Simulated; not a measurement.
# What LDA and CCSD(T) cost for C2H12AlNOSi

C2H12AlNOSi (SMILES [CH3][Al-]([CH3])([OH])[NH2+][SiH3]) has 18 atoms, and is taken here as neutral and with spin multiplicity 1. A run at the CCSD(T)/def2-SVP level (152 basis functions) took 16 s, on 4 threads of an Intel Xeon Platinum 8375C (Ice Lake).

Neighbour distances include: Al–O 1.75 Å, Si–N 1.78 Å, Al–N 2.07 Å, Al–C 1.97 Å. Single points, computed with an electronic-structure code. Each one ran with 4 threads of an Intel Xeon Platinum 8375C (Ice Lake).

| Method | Basis | Energy (hartree) | Correlation energy (hartree) | HOMO–LUMO gap (eV) | Dipole (D) | Wall time | Notes |
| --- | --- | --- | --- | --- | --- | --- | --- |
| LDA | def2-TZVPP (376 functions) | −741.53915 | – | 4.08 | – | 2.5 s |  |
| revPBE-D4 | def2-TZVPP (376 functions) | −745.40603 | – | 4.20 | – | 3.8 s |  |
| B97M-V | def2-TZVPP (376 functions) | −745.39870 | – | 4.62 | – | 12 s |  |
| r²SCAN-D4 | def2-TZVPP (376 functions) | −745.39121 | – | 4.87 | 3.08 | 7.5 s | also forces |
| HSE06-D4 | def2-TZVPP (376 functions) | −745.05687 | – | 5.53 | – | 6.5 s |  |
| PBE0-D4 | def2-TZVPP (376 functions) | −745.08264 | – | 6.30 | – | 5.5 s |  |
| ωB97X-V | def2-TZVPP (376 functions) | −745.41076 | – | 10.62 | – | 13 s |  |
| PBE-QIDH | def2-TZVPP (376 functions) | −744.87792 | – | – | – | 11 s | 14 frozen orbitals |
| MP2 | def2-TZVPP (376 functions) | −744.16299 | −1.04746 | – | – | 8.0 s | 14 frozen orbitals |
| RPA@PBE | def2-TZVPP (376 functions) | −744.81813 | −1.77299 | – | – | 12 s | 14 frozen orbitals |
| CCSD(T) | def2-SVP (152 functions) | −743.60993 | −0.93534 | – | – | 16 s | 14 frozen orbitals |

With matching settings and hardware, PBE-QIDH/def2-TZVPP took about 4.4 times as long as LDA/def2-TZVPP, MP2/def2-TZVPP about 3.2 times and RPA@PBE/def2-TZVPP about 4.8 times. No ratio to LDA/def2-TZVPP is drawn for r²SCAN-D4/def2-TZVPP or CCSD(T)/def2-SVP, since the runs differ in settings.

The CCSD(T)/def2-SVP run was launched with `dft run in.yaml --threads 4 --pin off --events-out ev --progress --plain --max-ram 11315MiB`.

Times are wall-clock times, each measured once on a host shared with other jobs, which makes it rough. The times of the program are those of a development build of December 2026. Unless noted, its times include a search for a lower state from other starts. The results hold for the settings shown, and need not be converged.
